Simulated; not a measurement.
What PBE and CCSD(T) cost for C7H13AlS2

C7H13AlS2 has 23 atoms, and is taken here as neutral and with spin multiplicity 1. A run at the CCSD(T)/def2-TZVP level (406 basis functions) took 43 s, on one NVIDIA H100 GPU and 2 threads of an AMD EPYC 7R13 (Zen 3), building on an earlier run.

Neighbour distances include: Al–S 2.35 Å, C–S 1.71 to 1.72 Å, Al–C 1.97 Å, C–C 1.41 to 1.51 Å. Single points, computed with an electronic-structure code. Settings: no search from other starts. Each run used one NVIDIA H100 GPU and 2 threads of an AMD EPYC 7R13 (Zen 3).

Method     Basis                      Energy (hartree)  Correlation energy (hartree)  HOMO–LUMO gap (eV)  Dipole (D)  Wall time  Notes
PBE-D4     def2-SVP (217 functions)   −1312.10262       –                             2.06                –           4.4 s      started from an earlier run
r²SCAN-D4  def2-TZVP (406 functions)  −1313.35142       –                             2.31                4.31        7.5 s      density fitting; started from an earlier run; also forces
HF         STO-3G (75 functions)      −1294.85839       –                             9.47                –           6.5 s
PBE0-D4    def2-TZVP (406 functions)  −1312.87865       –                             3.75                4.32        8.5 s      density fitting; started from an earlier run; also forces
PBE-QIDH   def2-TZVP (406 functions)  −1312.53886       –                             –                   –           6.0 s      22 frozen orbitals; density fitting; started from an earlier run
RPA@PBE    def2-TZVP (406 functions)  −1312.31122       −2.62287                      –                   –           7.6 s      22 frozen orbitals; started from an earlier run
CCSD(T)    def2-TZVP (406 functions)  −1311.55448       −1.75220                      –                   –           43 s       22 frozen orbitals; started from an earlier run

No ratio to PBE-D4/def2-SVP is drawn for the higher levels, since the runs differ in settings. A busy host probably lengthened the runs of HF/STO-3G, PBE0-D4/def2-TZVP and PBE-QIDH/def2-TZVP.

The CCSD(T)/def2-TZVP run was launched with:
    dft run in.yaml --threads 2 --pin off --events-out ev --progress --plain --max-ram 32768MiB --backend cuda --devices 0, --max-vram 18GiB

Each time is the wall time of a single run on a shared host, where other jobs can slow it. Other jobs may have used the GPU too. The program was a development build of December 2026, and later builds may differ in speed. The results hold for the settings shown, and need not be converged.
